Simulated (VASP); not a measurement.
# Sn4TeSe3 at 2 levels of theory: results, times and hardware

The system is a crystal of composition Sn4TeSe3. A relaxation of cell and atoms at the r²SCAN level (8 atoms, 4×4×4 k mesh) needed 18 min in VASP, with 1 MPI rank on an AMD EPYC (Zen 5).

Starting cell: 8 atoms, space group Pm-3m, edges of 6.090 Å, angles of 90°, 28.23 Å³ per atom. Relaxations of cell and atoms, run with VASP 6.6.1. Settings: no spin polarisation.
- LDA (plane waves to 500 eV with PAW (Se, Sn_d, Te); 2×2×2 mesh): 3.7 min with 1 MPI rank on an AMD EPYC (Zen 3); relaxed volume 26.75 Å³/atom, gap 0.01 eV
- r²SCAN (plane waves to 550 eV with PAW (Se, Sn_d, Te); 4×4×4 mesh): 18 min with 1 MPI rank on an AMD EPYC (Zen 5); relaxed volume 28.48 Å³/atom, gap 0.19 eV

No cost ratio is given, since the runs differ in hardware and settings. The time of r²SCAN includes a first relaxation with PBE, which took 5.3 min.

Each step of the r²SCAN run was launched with `mpirun -np 1 vasp_std > vasp.out`.

Times are wall-clock times, each measured once on a shared host, where other jobs can slow it. Gaps are read on the k mesh, which can miss the band edges. Results belong to these settings; their convergence is not shown here.
